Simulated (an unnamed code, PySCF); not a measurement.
# Timings for C5H7N: OLYP, CCSD(T) and more

C5H7N (SMILES CC1CC1C#N) has 13 atoms, and is taken here as neutral and with spin multiplicity 1. A run at the CCSD(T)/def2-SVP level (119 basis functions) needed 17 s in the unnamed code, on 2 threads of an Arm Neoverse V2.

Neighbour distances: C–N 1.15 Å, C–C 1.42 to 1.51 Å, C–H 1.08 to 1.09 Å. NMR calculations, computed with PySCF 2.14.0 (with in-house routines). Settings: density fitting.
- OLYP (6-311+G(2d,p), 204 functions; also fields on a grid): mean C shielding 149.3 ppm, mean H shielding 30.93 ppm, HOMO–LUMO gap 6.13 eV
- B97-2 (pcSseg-1, 137 functions; also field gradients): mean C shielding 149.0 ppm, mean H shielding 30.78 ppm, HOMO–LUMO gap 8.81 eV
- PBE0 (pcSseg-1, 137 functions; also field gradients): mean C shielding 149.1 ppm, mean H shielding 30.68 ppm, HOMO–LUMO gap 9.11 eV

No ratio to OLYP/6-311+G(2d,p) is drawn for B97-2/pcSseg-1 or PBE0/pcSseg-1, since the runs differ in hardware or settings.

Another geometry was used too. Neighbour distances: C–N 1.17 Å, C–C 1.44 to 1.53 Å, C–H 1.09 to 1.10 Å. Single points, computed with the unnamed code. Each run used 2 threads of an Arm Neoverse V2.
- MP2 (def2-TZVPP, 284 functions; 6 frozen orbitals): 8.1 s; energy −248.93213 hartree, correlation energy −1.01347 hartree
- CCSD(T) (def2-SVP, 119 functions; 6 frozen orbitals): 17 s; energy −248.55949 hartree, correlation energy −0.91531 hartree

No cost ratio is given, since the runs differ in settings.

Another geometry was used too. Neighbour distances: C–N 1.15 Å, C–C 1.42 to 1.52 Å, C–H 1.08 to 1.09 Å. Single point, computed with the unnamed code. Settings: def2-SVP (119 functions); no search from other starts. r²SCAN-D4 took 2.5 s on 2 threads of an Arm Neoverse V2. Result: energy −249.11686 hartree, HOMO–LUMO gap 7.45 eV.

The CCSD(T)/def2-SVP run was launched with `dft run input.yaml --threads 2 --pin off --max-ram 5220MiB --events-out events.jsonl --progress --plain --runs-dir runs`.

Times are wall-clock times, each measured once on a host shared with other jobs, which makes it rough. The unnamed code was a development build of December 2026, and later builds may differ in speed. Unless noted, its times include a search for a lower state from other starts. The results hold for the settings shown, and need not be converged.
